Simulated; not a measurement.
# GaGeH2SF: results and run times by method

GaGeH2SF has 6 atoms, and is taken here as neutral and with spin multiplicity 1. A run at the CCSD(T)/def2-SVP level (106 basis functions) finished in 18 s, on 2 threads of an AMD EPYC 7R43 (Zen 3). Every run below took under a minute.

Neighbour distances include: Ge–S 2.16 Å, Ga–S 2.36 Å, Ge–F 1.93 Å, Ga–F 2.03 Å. Single points, run with an electronic-structure code. Hardware for each run: 2 threads of an AMD EPYC 7R43 (Zen 3).
- PBE0 (def2-TZVPD, 212 functions; also forces): 17 s; energy −4500.50519 hartree, HOMO–LUMO gap 5.10 eV, dipole 1.56 D
- MP2 (def2-TZVPP, 197 functions; 24 frozen orbitals): 9.9 s; energy −4497.79268 hartree, correlation energy −0.88416 hartree
- CCSD(T) (def2-SVP, 106 functions; 24 frozen orbitals): 18 s; energy −4496.90478 hartree, correlation energy −0.77310 hartree

No ratio to PBE0/def2-TZVPD is drawn for MP2/def2-TZVPP or CCSD(T)/def2-SVP, since the runs differ in settings.

Another geometry was used too. Neighbour distances include: Ge–S 2.13 Å, Ga–S 2.40 Å, Ge–F 2.19 Å, Ga–F 2.01 Å. Single point, computed with an electronic-structure code. Settings: def2-SVP (106 functions); no search from other starts. r²SCAN-D4 took 2.9 s on 2 threads of an AMD EPYC 7R43 (Zen 3). Result: energy −4500.39922 hartree, HOMO–LUMO gap 3.51 eV.

The CCSD(T)/def2-SVP run was launched with `dft run input.yaml --threads 2 --pin off --max-ram 4350MiB --events-out events.jsonl --progress --plain --runs-dir runs`.

Each time is the wall time of a single run on a host shared with other jobs, which makes it rough. The times of the program are those of a development build of December 2026. Unless noted, its times include a search for a lower state from other starts. The results hold for the settings shown, and need not be converged.
